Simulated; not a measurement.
# What PBE and CCSDT(Q) cost for CHGaP

CHGaP has 4 atoms, and is taken here with a charge of +1 and with spin multiplicity 5, which need not be its ground state. A run at the CCSDT(Q)/cc-pVDZ level (64 basis functions) needed 64 s, on 1 thread of an Arm Neoverse V1. Every run below took under five minutes.

Neighbour distances: Ga–C 2.01 Å, C–P 1.84 Å, P–H 1.43 Å. Single points, computed with an electronic-structure code. Settings: cc-pVDZ (64 functions); unrestricted. Each run used 1 thread of an Arm Neoverse V1.

| Method | Energy (hartree) | Correlation energy (hartree) | Wall time | Notes |
| --- | --- | --- | --- | --- |
| PBE | −2303.90249 | – | 3.7 s |  |
| r²SCAN | −2304.34141 | – | 7.0 s | also forces |
| HF | −2302.01648 | – | 3.3 s |  |
| B3LYP | −2304.46796 | – | 3.7 s |  |
| CAM-B3LYP | −2304.49176 | – | 4.5 s |  |
| PBE0 | −2303.97115 | – | 4.6 s | also forces |
| B2PLYP | −2303.81262 | – | 6.5 s | 20 frozen orbitals |
| RPA@PBE | −2302.38189 | −0.41472 | 6.0 s | 20 frozen orbitals |
| CCSD(T) | −2302.26605 | −0.24956 | 20 s | 20 frozen orbitals; also forces |
| CCSDT(Q) | −2302.26909 | −0.25260 | 64 s | 20 frozen orbitals |

No ratio to PBE is drawn for the higher levels, because of different settings or searches for a lower state. CCSDT(Q) lies 3.04 millihartree below CCSD(T). The T1 diagnostic reaches 0.045, so coupled cluster is less dependable here than usual.

The CCSDT(Q) run was launched with `dft run in.yaml --threads 1 --pin off --events-out ev --progress --plain --max-ram 2393MiB`.

Each time is the wall time of a single run on a shared host, where other jobs can slow it. The program was a development build of December 2026, and later builds may differ in speed. Unless noted, its times include a search for a lower state from other starts. The results hold for the settings shown, and need not be converged.
